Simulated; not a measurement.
Si2N2H7OCl at 8 levels of theory: results, times and hardware

Si2N2H7OCl (SMILES N[SiH](O)[SiH](N)Cl) has 13 atoms, and is taken here as neutral and with spin multiplicity 1. A run at the CCSD(T)/def2-TZVPP level (317 basis functions) needed 8.5 s, on one NVIDIA H100 GPU and 2 threads of an AMD EPYC 7R13 (Zen 3). Every run below took under ten seconds.

Neighbour distances include: Si–Cl 2.09 Å, Si–Si 2.34 Å, Si–O 1.65 Å, Si–N 1.71 Å. Single points, run with an electronic-structure code. Each run used one NVIDIA H100 GPU and 2 threads of an AMD EPYC 7R13 (Zen 3).

Method     Basis                       Energy (hartree)  Correlation energy (hartree)  HOMO–LUMO gap (eV)  Dipole (D)  Wall time  Notes
PBE-D4     def2-TZVPP (317 functions)  −1227.72248       –                             5.35                3.56        5.5 s      also forces
r²SCAN-D4  def2-TZVPP (317 functions)  −1228.24086       –                             5.96                3.62        6.5 s      also forces
B3LYP-D4   def2-TZVPP (317 functions)  −1228.49659       –                             7.06                3.55        4.9 s      also forces
PBE0-D4    def2-TZVPP (317 functions)  −1227.82431       –                             7.48                –           4.5 s
ωB97X-V    def2-TZVPP (317 functions)  −1228.19787       –                             11.81               –           3.9 s
B2PLYP     def2-TZVPP (317 functions)  −1227.91213       –                             –                   –           6.5 s      18 frozen orbitals
MP2        def2-QZVPP (591 functions)  −1226.72982       −1.18889                      –                   –           8.5 s      18 frozen orbitals
CCSD(T)    def2-TZVPP (317 functions)  −1226.69759       −1.19721                      –                   –           8.5 s      18 frozen orbitals

No ratio to PBE-D4/def2-TZVPP is drawn for the higher levels, because of different settings or a GPU on a shared host. A busy host probably lengthened several of these runs.

The CCSD(T)/def2-TZVPP run was launched with:
    dft run in.yaml --threads 2 --pin off --events-out ev --progress --plain --max-ram 32768MiB --backend cuda --devices 0, --max-vram 18GiB

Times are wall-clock times, each measured once on a shared host, where other jobs can slow it. Other jobs may have used the GPU too. The times of the program are those of a development build of December 2026. Unless noted, its times include a search for a lower state from other starts. The results hold for the settings shown, and need not be converged.
